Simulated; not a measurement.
# The cost of calculations on Si2NHOF2

Si2NHOF2 has 7 atoms, and is taken here with a charge of +1 and with spin multiplicity 2. A run at the MP2/def2-TZVPP level (222 basis functions) finished in 21 s, on 2 threads of an Intel Xeon Platinum 8259CL (Cascade Lake). Every run below took under a minute.

Neighbour distances include: Si–Si 2.45 Å, Si–F 1.59 Å, Si–O 1.67 to 1.74 Å, Si–N 1.71 to 1.81 Å. Single points, computed with an electronic-structure code. Settings: unrestricted. Hardware for each run: 2 threads of an Intel Xeon Platinum 8259CL (Cascade Lake).
- PBE0 (def2-TZVPD, 252 functions; also forces): 21 s; energy −908.74301 hartree
- MP2 (def2-TZVPP, 222 functions; 14 frozen orbitals): 21 s; energy −907.85641 hartree, correlation energy −1.11044 hartree
- CCSD(T) (def2-SVP, 97 functions; 14 frozen orbitals): 25 s; energy −906.98996 hartree, correlation energy −0.89862 hartree

No ratio to PBE0/def2-TZVPD is drawn for MP2/def2-TZVPP or CCSD(T)/def2-SVP, since the runs differ in settings.

Another geometry was used too. Neighbour distances include: Si–Si 2.45 Å, Si–F 1.56 Å, Si–O 1.61 to 1.69 Å, Si–N 1.71 to 1.79 Å. Single point, computed with an electronic-structure code. Settings: def2-SVP (97 functions); unrestricted; no search from other starts. r²SCAN-D4 took 3.0 s on 2 threads of an Intel Xeon Platinum 8259CL (Cascade Lake). Result: energy −908.48643 hartree.

The MP2/def2-TZVPP run was launched with `dft run input.yaml --threads 2 --pin off --max-ram 4350MiB --events-out events.jsonl --progress --plain --runs-dir runs`.

Times are wall-clock times, each measured once on a host shared with other jobs, which makes it rough. The program was a development build of December 2026, and later builds may differ in speed. Unless noted, its times include a search for a lower state from other starts. Results belong to these settings; their convergence is not shown here.
